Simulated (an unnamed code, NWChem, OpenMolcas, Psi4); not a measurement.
# The cost of calculations on SnH2O2Cl

SnH2O2Cl (SMILES [OH][Sn]([OH])[Cl]) has 6 atoms, and is taken here as neutral and with spin multiplicity 2. A run at the CCSD(T)/def2-SVP level (82 basis functions) needed 1.7 min in the unnamed code, on 1 thread of an Arm Neoverse V2.

Neighbour distances: Sn–Cl 2.35 Å, Sn–O 1.96 to 1.97 Å, O–H 0.96 Å. Single points, computed with the unnamed code. Settings: def2-SVP (82 functions); unrestricted; core potential. Hardware for each run: 1 thread of an Arm Neoverse V2.

| Method | Energy (hartree) | Correlation energy (hartree) | Wall time | Notes |
| --- | --- | --- | --- | --- |
| BLYP | −825.84839 | – | 9.3 s |  |
| revPBE | −825.84263 | – | 9.0 s |  |
| r²SCAN | −825.91020 | – | 21 s |  |
| HF | −823.51816 | – | 3.9 s |  |
| B3LYP | −826.01102 | – | 13 s |  |
| PBE0 | −825.62243 | – | 13 s |  |
| ωB97M-V | −825.81140 | – | 1.9 min |  |
| PBE-QIDH | −825.18505 | – | 17 s | 11 frozen orbitals |
| MP2 | −824.12110 | −0.60293 | 4.2 s | 11 frozen orbitals |
| RPA@PBE | −824.39902 | −0.94314 | 16 s | 11 frozen orbitals |
| CCSD(T) | −824.15980 | −0.64164 | 1.7 min | 11 frozen orbitals |

No ratio to BLYP is drawn for the higher levels, because of different settings or searches for a lower state. MP2 gives 94 % of the correlation energy of CCSD(T).

The geometry is the same as above. Single points, run with OpenMolcas 26.06. Settings: def2-SVP (82 functions); core potential. Each one ran with 1 thread of an Arm Neoverse V1.

| Method | Energy (hartree) | Dipole (D) | Notes |
| --- | --- | --- | --- |
| PBE | −825.58289 | 2.33 | unrestricted; also forces |
| r²SCAN | −825.91012 | 2.52 | unrestricted |
| HF | −823.51816 | 3.06 | unrestricted; also forces |
| PBE0 | −825.62243 | 2.55 | unrestricted; also forces |
| CCSD(T) | −824.15974 | – | 11 frozen orbitals; restricted open-shell |

The geometry is the same as above. Single points with forces, computed with NWChem 7.3.0. Settings: def2-SVP (82 functions); unrestricted; core potential. Each run used 1 thread of an Intel Xeon at 2.3 GHz.

| Method | Energy (hartree) | Correlation energy (hartree) | Dipole (D) | Notes |
| --- | --- | --- | --- | --- |
| PBE | −825.58289 | – | 2.33 |  |
| HF | −823.51816 | – | 3.06 |  |
| B3LYP | −826.01102 | – | 2.44 |  |
| MP2 | −824.12110 | −0.60293 | – | 11 frozen orbitals |

The geometry is the same as above. Single points with forces, computed with Psi4 1.11. Settings: def2-SVP (82 functions); unrestricted; core potential. Each run used 1 thread of an Intel Xeon 6975P-C (Granite Rapids).

| Method | Energy (hartree) | Dipole (D) |
| --- | --- | --- |
| BLYP | −825.84839 | 2.25 |
| M06-L | −826.07744 | 2.65 |
| PBE0 | −825.62244 | 2.55 |

The CCSD(T) (unnamed code) run was launched with `dft run in.yaml --threads 1 --pin off --max-ram 3480MiB --events-out events.jsonl --progress --plain --runs-dir runs`.

Times are wall-clock times, each measured once on a shared host, where other jobs can slow it. The times of the unnamed code are those of a development build of December 2026. Unless noted, its times include a search for a lower state from other starts. Results belong to these settings; their convergence is not shown here.
